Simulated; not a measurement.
# How long does r²SCAN take for C2H3BK?

C2H3BK has 7 atoms, and is taken here with a charge of +1 and with spin multiplicity 1. A run at the r²SCAN-D4/def2-SVP level (81 basis functions) took 5.4 s, on 1 thread of an AMD EPYC (Zen 3). Every run below took under ten seconds.

Neighbour distances include: K–C 2.81 to 3.03 Å, K–B 3.25 Å, C–C 1.36 Å, B–C 1.49 Å. Single points, run with an electronic-structure code. Each run used 1 thread of an AMD EPYC (Zen 3).
- r²SCAN-D4 (def2-SVP, 81 functions; no search from other starts): 5.4 s; energy −702.29121 hartree
- HF (STO-3G, 31 functions): 0.60 s; energy −693.86601 hartree

No cost ratio is given, since the runs differ in settings.

The r²SCAN-D4/def2-SVP run was launched with `dft run input.yaml --threads 1 --pin off --max-ram 2610MiB --events-out events.jsonl --progress --plain --runs-dir runs`.

Each time is the wall time of a single run on a host shared with other jobs, which makes it rough. The times of the program are those of a development build of December 2026. Unless noted, its times include a search for a lower state from other starts. The results hold for the settings shown, and need not be converged.
